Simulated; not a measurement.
# C4H4F4Si at 3 levels of theory: results, times and hardware

C4H4F4Si (SMILES C=C=C(CF)[Si](F)(F)F) has 13 atoms, and is taken here as neutral and with spin multiplicity 1. A run at the CCSD(T)/def2-SVP level (150 basis functions) finished in 62 s, on 4 threads of an Arm Neoverse V1. Every run below took under five minutes.

Neighbour distances include: Si–F 1.60 to 1.61 Å, Si–C 1.84 Å, C–F 1.38 Å, C–C 1.31 to 1.51 Å. Single points, run with an electronic-structure code. Hardware for each run: 4 threads of an Arm Neoverse V1.

| Method | Basis | Energy (hartree) | Correlation energy (hartree) | Wall time | Notes |
| --- | --- | --- | --- | --- | --- |
| MP2 | def2-TZVPP (346 functions) | −842.63515 | −1.73277 | 11 s | 13 frozen orbitals |
| CCSD(T) | def2-SVP (150 functions) | −841.52177 | −1.42159 | 62 s | 13 frozen orbitals |

No ratio is drawn from the two times, since the runs differ in settings.

Another geometry was used too. Neighbour distances include: Si–F 1.59 Å, Si–C 1.86 Å, C–F 1.37 Å, C–C 1.29 to 1.51 Å. Single point, computed with an electronic-structure code. Settings: def2-SVP (150 functions); no search from other starts. r²SCAN-D4 took 2.5 s on 4 threads of an Arm Neoverse V1. Result: energy −843.02474 hartree.

The CCSD(T)/def2-SVP run was launched with `dft run input.yaml --threads 4 --pin off --max-ram 7830MiB --events-out events.jsonl --progress --plain --runs-dir runs`.

Each time is the wall time of a single run on a shared host, where other jobs can slow it. The times of the program are those of a development build of December 2026. Unless noted, its times include a search for a lower state from other starts. The results hold for the settings shown, and need not be converged.
